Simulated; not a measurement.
# CH6BClN2 at 12 levels of theory: results, times and hardware

CH6BClN2 has 11 atoms, and is taken here as neutral and with spin multiplicity 1. A run at the CCSD(T)/def2-TZVPP level (250 basis functions) finished in 2.2 min, on 4 threads of an Arm Neoverse V2. Every run below took under five minutes.

Neighbour distances include: B–Cl 1.77 Å, C–N 1.46 Å, B–N 1.35 to 1.55 Å, N–H 1.01 to 1.27 Å. The geometry comes from a search for a transition state. Single points, computed with an electronic-structure code. Hardware for each run: 4 threads of an Arm Neoverse V2.

| Method | Basis | Energy (hartree) | Correlation energy (hartree) | HOMO–LUMO gap (eV) | Wall time | Notes |
| --- | --- | --- | --- | --- | --- | --- |
| LDA | def2-TZVPP (250 functions) | −633.35906 | – | – | 1.2 s |  |
| PBE-D4 | def2-TZVPP (250 functions) | −635.99052 | – | – | 1.9 s |  |
| B97M-V | def2-TZVPP (250 functions) | −636.26640 | – | – | 8.0 s |  |
| r²SCAN-D4 | def2-TZVPP (250 functions) | −636.26569 | – | – | 3.9 s |  |
| HF | STO-3G (35 functions) | −627.33858 | – | – | 0.10 s |  |
| B3LYP-D4 | def2-TZVPP (250 functions) | −636.43183 | – | – | 2.5 s |  |
| PBE0-D4 | def2-TZVPP (250 functions) | −636.04080 | – | 8.00 | 2.8 s |  |
| ωB97M-V | def2-TZVPP (250 functions) | −636.29455 | – | – | 7.5 s |  |
| PBE-QIDH | def2-TZVPP (250 functions) | −635.92483 | – | – | 5.5 s | 9 frozen orbitals |
| MP2 | def2-QZVPP (478 functions) | −635.54704 | −0.98034 | – | 22 s | 9 frozen orbitals |
| RPA@PBE | def2-TZVPP (250 functions) | −635.96417 | −1.47109 | – | 5.5 s | 9 frozen orbitals |
| CCSD(T) | def2-TZVPP (250 functions) | −635.53783 | −0.99201 | – | 2.2 min | 9 frozen orbitals |

With matching settings and hardware, PBE-QIDH/def2-TZVPP took about 2.8 times as long as PBE-D4/def2-TZVPP, RPA@PBE/def2-TZVPP about 2.8 times and CCSD(T)/def2-TZVPP about 69 times. No ratio to PBE-D4/def2-TZVPP is drawn for MP2/def2-QZVPP, since the runs differ in settings.

The CCSD(T)/def2-TZVPP run was launched with `dft run in.yaml --threads 4 --pin off --events-out ev --progress --plain --max-ram 9574MiB`.

Times are wall-clock times, each measured once on a shared host, where other jobs can slow it. The program was a development build of December 2026, and later builds may differ in speed. Unless noted, its times include a search for a lower state from other starts. Results belong to these settings; their convergence is not shown here.
